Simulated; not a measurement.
# The cost of calculations on Mg2Ti3AlS8

The system is a periodic cell of composition Mg2Ti3AlS8. A run at the r²SCAN level (14 atoms, 6×6×6 k mesh) needed 28 min, on 1 thread of an Arm Neoverse V2.

Cell: 14 atoms, edges of 7.247, 7.247 and 7.393 Å, angles of 119.3°, 119.3° and 60.1°, 19.83 Å³ per atom. Single points with forces, stress, populations and field gradients, run with an electronic-structure code. Settings: a 6×6×6 k mesh; spin-polarised.

| Method | Basis | Gap (eV) | Pressure (GPa) | Largest force (eV/Å) | Net moment (μB) | Wall time | Hardware | Notes |
| --- | --- | --- | --- | --- | --- | --- | --- | --- |
| PBE | PAW, 420 eV | none | −0.3 | 0.056 | 2.74 | 14 min | 1 thread, Arm Neoverse N1 | also fields on a grid |
| r²SCAN | PAW, 500 eV | none | −0.6 | 0.164 | 3.00 | 28 min | 1 thread, Arm Neoverse V2 |  |

No cost ratio is given, since the runs differ in hardware and settings.

The r²SCAN run was launched with `dft run input.yaml --threads 1 --pin off --max-ram 3072MiB --backend cpu --events-out ev --progress --plain --runs-dir out`.

Each time is the wall time of a single run on a host shared with other jobs, which makes it rough. The times of the program are those of a development build of December 2026. With spin, its times can include a search for a lower state. The results hold for the settings shown, and need not be converged.
